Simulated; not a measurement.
# Timings for CH5Al2: PBE, CCSD(T) and more

CH5Al2 (SMILES [CH3][AlH][AlH]) has 8 atoms, and is taken here as neutral and with spin multiplicity 2. A run at the CCSD(T)/def2-TZVPP level (185 basis functions) needed 3.7 min, on 2 threads of an Intel Xeon 6975P-C (Granite Rapids). Every run below took under five minutes.

Neighbour distances: Al–Al 2.54 Å, Al–C 1.96 Å, Al–H 1.60 Å, C–H 1.09 to 1.10 Å. Single points, run with an electronic-structure code. Settings: def2-TZVPP (185 functions); unrestricted. Each one ran with 2 threads of an Intel Xeon 6975P-C (Granite Rapids).
- PBE-D4: 3.7 s; energy −525.61069 hartree
- r²SCAN-D4: 8.0 s; energy −525.86118 hartree
- B3LYP-D4: 6.0 s; energy −526.00311 hartree
- PBE0-D4: 6.5 s; energy −525.66536 hartree
- ωB97M-V: 15 s; energy −525.86631 hartree
- CCSD(T) (11 frozen orbitals): 3.7 min; energy −524.97168 hartree, correlation energy −0.37383 hartree

No ratio to PBE-D4 is drawn for the higher levels, because of different settings or searches for a lower state.

The CCSD(T) run was launched with `dft run in.yaml --threads 2 --pin off --events-out ev --progress --plain --max-ram 4352MiB`.

Times are wall-clock times, each measured once on a host shared with other jobs, which makes it rough. The program was a development build of December 2026, and later builds may differ in speed. Unless noted, its times include a search for a lower state from other starts. The results hold for the settings shown, and need not be converged.
